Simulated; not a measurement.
# CHFGe: results and run times by method

CHFGe has 4 atoms, and is taken here as neutral and with spin multiplicity 1. A run at the RPA@PBE/cc-pVDZ level (60 basis functions) needed 9.0 s, on 1 thread of an AMD EPYC 7R13 (Zen 3). Every run below took under a minute.

Neighbour distances: Ge–C 1.95 Å, C–F 1.30 Å, Ge–H 1.58 Å. Single points, run with an electronic-structure code. Settings: cc-pVDZ (60 functions); unrestricted. Hardware for each run: 1 thread of an AMD EPYC 7R13 (Zen 3).

| Method | Energy (hartree) | Correlation energy (hartree) | Dipole (D) | Wall time | Notes |
| --- | --- | --- | --- | --- | --- |
| PBE | −2214.91892 | – | – | 6.0 s |  |
| revPBE | −2215.17706 | – | – | 6.0 s |  |
| r²SCAN | −2215.29720 | – | 0.57 | 23 s | also forces |
| HF | −2213.08633 | – | – | 5.0 s |  |
| B3LYP | −2215.41664 | – | – | 11 s |  |
| PBE0 | −2214.96335 | – | 0.69 | 9.0 s | also forces |
| ωB97M-V | −2215.20768 | – | 0.63 | 36 s | also forces |
| B2PLYP | −2214.83196 | – | – | 12 s | 16 frozen orbitals |
| RPA@PBE | −2213.64875 | −0.63416 | – | 9.0 s | 16 frozen orbitals |

No ratio to PBE is drawn for the higher levels, because of different settings or searches for a lower state. ⟨S²⟩ of the unrestricted determinant reaches 1.26, against 0.00 for a pure spin state.

The RPA@PBE run was launched with `dft run in.yaml --threads 1 --pin off --events-out ev --progress --plain --max-ram 2560MiB --backend cpu`.

Times are wall-clock times, each measured once on a host shared with other jobs, which makes it rough. The program was a development build of December 2026, and later builds may differ in speed. Unless noted, its times include a search for a lower state from other starts. The results hold for the settings shown, and need not be converged.
